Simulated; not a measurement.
# Mn2N: results and run times by method

The system is a crystal of composition Mn2N. A run at the r²SCAN level (3 atoms, 6×6×6 k mesh) needed 21 s, on 1 thread of an Arm Neoverse V2. Every run below took under ten minutes.

Starting cell: 3 atoms, space group R-3m, edges of 4.636 Å, angles of 35°, 9.76 Å³ per atom. Relaxation of cell and atoms, run with an electronic-structure code. Further output: populations. Settings: plane waves to 420 eV with PAW; an 18×18×18 k mesh; spin-polarised. PBE took 6.0 min on 1 thread of an Arm Neoverse V1. Result: relaxed volume 9.74 Å³/atom, no gap, net moment 3.74 μB.

Another cell: 3 atoms, space group R-3m, edges of 6.261 Å, angles of 29°, 17.04 Å³ per atom. Single point with forces, stress and populations, run with an electronic-structure code. Settings: plane waves to 500 eV with PAW; a 6×6×6 k mesh; spin-polarised. r²SCAN took 21 s on 1 thread of an Arm Neoverse V2. Result: no gap, pressure −6.8 GPa, largest force 0.292 eV/Å, net moment 8.90 μB.

The r²SCAN run was launched with `dft run input.yaml --threads 1 --pin off --max-ram 2560MiB --backend cpu --events-out ev --progress --plain --runs-dir out`.

Times are wall-clock times, each measured once on a shared host, where other jobs can slow it. The times of the program are those of a development build of December 2026. With spin, its times can include a search for a lower state. Some runs may not have reached the lowest state. The results hold for the settings shown, and need not be converged.
